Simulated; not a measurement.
# The cost of calculations on Ca2SnSe3

The system is a crystal of composition Ca2SnSe3. A run at the r²SCAN level (6 atoms, 8×8×8 k mesh) took 30 s, on 2 threads of an Arm Neoverse V1.

Cell: 6 atoms, space group I4/mmm, edges of 9.477 Å, angles of 154.3°, 154.3° and 36.7°, 26.70 Å³ per atom. Single points with forces and stress, run with an electronic-structure code. Settings: an 8×8×8 k mesh; no spin polarisation. Each one ran with 2 threads of an Arm Neoverse V1.

| Method | Basis | Gap (eV) | Pressure (GPa) | Largest force (eV/Å) | Wall time | Notes |
| --- | --- | --- | --- | --- | --- | --- |
| PBE | PAW, 420 eV | 0.42 | 0.7 | 0.014 | 17 s | also bands on a path |
| r²SCAN | PAW, 500 eV | 0.57 | 0.0 | 0.004 | 30 s |  |

No ratio is drawn from the two times, since the runs differ in settings.

The r²SCAN run was launched with `dft run input.yaml --threads 2 --pin off --max-ram 3686MiB --backend cpu --events-out ev --progress --plain --runs-dir out`.

Each time is the wall time of a single run on a shared host, where other jobs can slow it. The times of the program are those of a development build of December 2026. Gaps are read on the k mesh, which can miss the band edges. The results hold for the settings shown, and need not be converged.
